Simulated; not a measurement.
# Timings for LaMnSi2: PBE, r²SCAN and more

The system is a crystal of composition LaMnSi2. A run at the r²SCAN level (8 atoms, 4×4×4 k mesh) needed 7.3 s, on 8 threads of an Intel Xeon 6975P-C (Granite Rapids). Every run below took under five minutes.

Cell: 8 atoms, space group Cmcm, edges of 9.115, 9.115 and 4.087 Å, angles of 90°, 90° and 153.3°, 19.05 Å³ per atom. Single points with forces, stress and populations, computed with an electronic-structure code. Settings: a 4×4×4 k mesh; spin-polarised.
- PBE (plane waves to 420 eV with PAW): 8.0 s on 8 threads of an Arm Neoverse V1; no gap, pressure −1.7 GPa, largest force 1.419 eV/Å, net moment 3.49 μB
- PBEsol (plane waves to 420 eV with PAW): 7.9 s on 8 threads of an Arm Neoverse V1; no gap, pressure −5.4 GPa, largest force 1.395 eV/Å, net moment 3.44 μB
- r²SCAN (plane waves to 500 eV with PAW): 7.3 s on 8 threads of an Intel Xeon 6975P-C (Granite Rapids); no gap, pressure 4.4 GPa, largest force 1.384 eV/Å, net moment 6.53 μB

No ratio to PBE is drawn for r²SCAN, since the runs differ in hardware and settings. The forces show that the atoms are well away from equilibrium.

Starting cell: 8 atoms, space group Cmcm, edges of 9.089, 9.089 and 4.170 Å, angles of 90°, 90° and 152.7°, 19.73 Å³ per atom. Relaxation of cell and atoms, computed with an electronic-structure code. Further output: populations and fields on a grid. Settings: plane waves to 500 eV with PAW; an 8×8×8 k mesh; spin-polarised. r²SCAN took 1.7 min on 8 threads of an Intel Xeon 6975P-C (Granite Rapids). Result: relaxed volume 19.71 Å³/atom, no gap, net moment 7.15 μB.

The r²SCAN (single point) run was launched with `dft run input.yaml --threads 8 --pin off --max-ram 14336MiB --backend cpu --events-out ev --progress --plain --runs-dir out`.

Each time is the wall time of a single run on a host shared with other jobs, which makes it rough. The times of the program are those of a development build of December 2026. Some runs may not have reached the lowest state. Results belong to these settings; their convergence is not shown here.
